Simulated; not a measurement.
# C3H9GaSi: results and run times by method

C3H9GaSi has 14 atoms, and is taken here as neutral and with spin multiplicity 1. A run at the r²SCAN-D4/def2-SVP level (137 basis functions) finished in 1.9 s, on 4 threads of an Arm Neoverse V2.

Neighbour distances: Si–C 1.91 Å, C–C 1.54 Å, Si–H 1.47 Å, C–H 1.09 to 1.10 Å. No bond of normal length joins C3H8Si, Ga and H, which come within 1.98 Å. Single points, run with an electronic-structure code. Each run used 4 threads of an Arm Neoverse V2.

| Method | Basis | Energy (hartree) | Wall time | Notes |
| --- | --- | --- | --- | --- |
| r²SCAN-D4 | def2-SVP (137 functions) | −2333.46016 | 1.9 s | no search from other starts |
| HF | STO-3G (51 functions) | −2303.78897 | 1.5 s |  |

No cost ratio is given, since the runs differ in settings.

The r²SCAN-D4/def2-SVP run was launched with `dft run input.yaml --threads 4 --pin off --max-ram 7830MiB --events-out events.jsonl --progress --plain --runs-dir runs`.

Times are wall-clock times, each measured once on a host shared with other jobs, which makes it rough. The times of the program are those of a development build of December 2026. Unless noted, its times include a search for a lower state from other starts. Results belong to these settings; their convergence is not shown here.
